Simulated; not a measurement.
# How long does PBE0 take for CH3AlGaP?

CH3AlGaP has 7 atoms, and is taken here as neutral and with spin multiplicity 3, which need not be its ground state. A run at the PBE0/def2-TZVPD level (204 basis functions) finished in 2.1 min, on 1 thread of an AMD EPYC (Zen 3). Every run below took under five minutes.

Neighbour distances include: Ga–P 2.41 Å, Al–P 2.24 Å, C–P 2.07 Å, Al–C 1.95 Å. Single point, run with an electronic-structure code. Settings: def2-TZVPD (204 functions); unrestricted. PBE0 took 2.1 min on 1 thread of an AMD EPYC (Zen 3). Result: energy −2547.92483 hartree.

Another geometry was used too. Neighbour distances include: Ga–P 2.40 Å, Al–P 2.23 Å, C–P 2.09 Å, Al–C 1.97 Å. Single point, run with an electronic-structure code. Settings: def2-SVP (97 functions); unrestricted; no search from other starts. r²SCAN-D4 took 24 s on 1 thread of an AMD EPYC (Zen 3). Result: energy −2547.89878 hartree.

The PBE0/def2-TZVPD run was launched with `dft run input.yaml --threads 1 --pin off --max-ram 2610MiB --events-out events.jsonl --progress --plain --runs-dir runs`.

Times are wall-clock times, each measured once on a shared host, where other jobs can slow it. The times of the program are those of a development build of December 2026. Unless noted, its times include a search for a lower state from other starts. The results hold for the settings shown, and need not be converged.
